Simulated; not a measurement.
# Timings for C10H8CuF6O4: PBE, RPA@PBE and more

C10H8CuF6O4 has 29 atoms, and is taken here as neutral and with spin multiplicity 2. A run at the RPA@PBE/def2-SVP level (351 basis functions) took 17 s, on one NVIDIA H100 GPU and 2 threads of an AMD EPYC 7R13 (Zen 3), building on an earlier run.

Neighbour distances include: Cu–O 1.94 to 1.97 Å, C–F 1.35 Å, C–O 1.27 to 1.28 Å, C–C 1.41 to 1.55 Å. Single points, run with an electronic-structure code. Settings: unrestricted; no search from other starts. Each run used one NVIDIA H100 GPU and 2 threads of an AMD EPYC 7R13 (Zen 3).

| Method | Basis | Energy (hartree) | Correlation energy (hartree) | Dipole (D) | Wall time | Notes |
| --- | --- | --- | --- | --- | --- | --- |
| PBE-D4 | def2-SVP (351 functions) | −2923.70949 | – | – | 15 s | started from an earlier run |
| r²SCAN-D4 | def2-TZVP (713 functions) | −2926.40858 | – | – | 17 s | density fitting; started from an earlier run |
| HF | STO-3G (126 functions) | −2882.82207 | – | – | 14 s |  |
| HSE06-D4 | def2-TZVP (713 functions) | −2925.36866 | – | – | 19 s | density fitting; started from an earlier run |
| PBE0-D4 | def2-SVP (351 functions) | −2923.70998 | – | – | 13 s | started from an earlier run |
| ωB97M-V | def2-SVP (351 functions) | −2924.78911 | – | 3.78 | 28 s | also forces |
| MP2 | def2-SVP (351 functions) | −2920.61615 | −3.35862 | – | 17 s | 29 frozen orbitals; started from an earlier run |
| RPA@PBE | def2-SVP (351 functions) | −2922.06162 | −5.12250 | – | 17 s | 29 frozen orbitals; started from an earlier run |

No ratio to PBE-D4/def2-SVP is drawn for the higher levels, because of different settings or a start from an earlier run. ⟨S²⟩ of the unrestricted determinant reaches 2.03, against 0.75 for a pure spin state. A busy host probably lengthened these runs.

The RPA@PBE/def2-SVP run was launched with `dft run in.yaml --threads 2 --pin off --events-out ev --progress --plain --max-ram 32768MiB --backend cuda --devices 0, --max-vram 18GiB`.

Each time is the wall time of a single run on a shared host, where other jobs can slow it. Other jobs may have used the GPU too. The program was a development build of December 2026, and later builds may differ in speed. Results belong to these settings; their convergence is not shown here.
